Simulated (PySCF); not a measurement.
GdH4S2 at 4 levels of theory: results, times and hardware

GdH4S2 has 7 atoms, and is taken here with a charge of +3 and with spin multiplicity 1. A run at the CAM-B3LYP level (89 basis functions) took 5.0 s in PySCF, on 2 threads of an Arm Neoverse V1, building on an earlier run. Every run below took under ten seconds.

Neighbour distances: Gd–S 2.84 Å, S–H 1.38 Å. Single points with forces, run with PySCF 2.14.0. Settings: Gd lcecp-1-SVP with ECP53, S def2-SVP, H def2-SVP (89 functions); density fitting; 7 f electrons in the core, outside the multiplicity; started from an earlier run. Hardware for each run: 2 threads of an Arm Neoverse V1.

Method     Energy (hartree)  HOMO–LUMO gap (eV)  Wall time
BLYP       −833.17916        2.39                4.1 s
HF         −831.47882        10.46               1.7 s
CAM-B3LYP  −833.18801        6.76                5.0 s
TPSSh      −833.25844        3.51                5.3 s

No ratio to BLYP is drawn for CAM-B3LYP or TPSSh, because of a start from an earlier run.

The CAM-B3LYP run was launched with:
    OMP_NUM_THREADS=2 python run.py

Each time is the wall time of a single run on a shared host, where other jobs can slow it. The results hold for the settings shown, and need not be converged.
